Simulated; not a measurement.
# LaOI at 7 levels of theory: results, times and hardware

The system is a crystal of composition LaOI. A run at the HSE06 level (6 atoms, 4×4×2 k mesh) needed 2.3 min, on one NVIDIA H100 GPU and 2 threads of an AMD EPYC 7R13 (Zen 3).

Cell: 6 atoms, space group P4/nmm, edges of 4.152, 4.152 and 9.128 Å, angles of 90°, 26.23 Å³ per atom. Single points with forces, stress and bands on a path, run with an electronic-structure code. Settings: no spin polarisation.

| Method | Basis | k mesh | Gap (eV) | Pressure (GPa) | Largest force (eV/Å) | Wall time | Hardware | Notes |
| --- | --- | --- | --- | --- | --- | --- | --- | --- |
| PBE | PAW, 420 eV | 6×6×4 | 3.23 | 1.5 | 0.041 | 13 s | 2 threads, AMD EPYC 7R13 (Zen 3) |  |
| r²SCAN | PAW, 500 eV | 6×6×4 | 3.75 | 1.0 | 0.009 | 16 s | 2 threads, AMD EPYC 7R13 (Zen 3) |  |
| HSE06 | PAW, 420 eV | 4×4×2 | 4.59 | 0.4 | 0.196 | 2.3 min | 1 × NVIDIA H100 + 2 threads, AMD EPYC 7R13 (Zen 3) | also fields on a grid |
| PBE0 | PAW, 420 eV | 4×4×2 | 5.31 | 0.4 | 0.180 | 4.9 min | 1 × NVIDIA H100 + 2 threads, AMD EPYC 7R13 (Zen 3) |  |
| dielectric-dependent PBE hybrid | PAW, 420 eV | 4×4×2 | 4.95 | 0.6 | 0.143 | 1.9 min | 1 × NVIDIA H100 + 2 threads, AMD EPYC 7R13 (Zen 3) |  |

No ratio to PBE is drawn for the higher levels, since the runs differ in hardware or settings.

Starting cell: 6 atoms, space group P4/nmm, edges of 4.140, 4.140 and 9.006 Å, angles of 90°, 25.73 Å³ per atom. Relaxations of cell and atoms, computed with an electronic-structure code. Settings: a 6×6×4 k mesh; no spin polarisation. Hardware for each run: 2 threads of an AMD EPYC 7R13 (Zen 3).

| Method | Basis | Relaxed volume (Å³/atom) | Gap (eV) | Wall time | Notes |
| --- | --- | --- | --- | --- | --- |
| PBE-D4 | PAW, 420 eV | 25.75 | 3.19 | 27 s |  |
| r²SCAN+rVV10 | PAW, 500 eV | 26.23 | 3.73 | 1.8 min | also fields on a grid |

No cost ratio is given, since the runs differ in settings.

The r²SCAN+rVV10 run was launched with `dft run input.yaml --threads 2 --pin off --max-ram 29491MiB --backend cpu --events-out ev --progress --plain --runs-dir out`.

Each time is the wall time of a single run on a host shared with other jobs, which makes it rough. Other jobs may have used the GPU too. The program was a development build of December 2026, and later builds may differ in speed. Gaps are read on the k mesh, which can miss the band edges. The results hold for the settings shown, and need not be converged.
